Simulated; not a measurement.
# C3H8F2OSi at 2 levels of theory: results, times and hardware

C3H8F2OSi (SMILES C[SiH2]OCC(F)F) has 15 atoms, and is taken here as neutral and with spin multiplicity 3, which need not be its ground state. A run at the PBE0/def2-SVPD level (217 basis functions) needed 21 s, on 4 threads of an Arm Neoverse V1.

Neighbour distances include: Si–O 1.68 Å, Si–C 1.87 Å, C–F 1.36 to 1.37 Å, C–O 1.40 Å. Single point, computed with an electronic-structure code. Settings: def2-SVPD (217 functions); unrestricted. PBE0 took 21 s on 4 threads of an Arm Neoverse V1. Result: energy −682.41975 hartree.

Another geometry was used too. Neighbour distances include: Si–O 1.63 Å, Si–C 1.89 Å, C–F 1.35 to 1.36 Å, C–O 1.38 Å. Single point, run with an electronic-structure code. Settings: def2-SVP (142 functions); unrestricted; no search from other starts. r²SCAN-D4 took 5.1 s on 4 threads of an Arm Neoverse V1. Result: energy −682.69857 hartree.

The PBE0/def2-SVPD run was launched with `dft run input.yaml --threads 4 --pin off --max-ram 7830MiB --events-out events.jsonl --progress --plain --runs-dir runs`.

Each time is the wall time of a single run on a host shared with other jobs, which makes it rough. The times of the program are those of a development build of December 2026. Unless noted, its times include a search for a lower state from other starts. The results hold for the settings shown, and need not be converged.
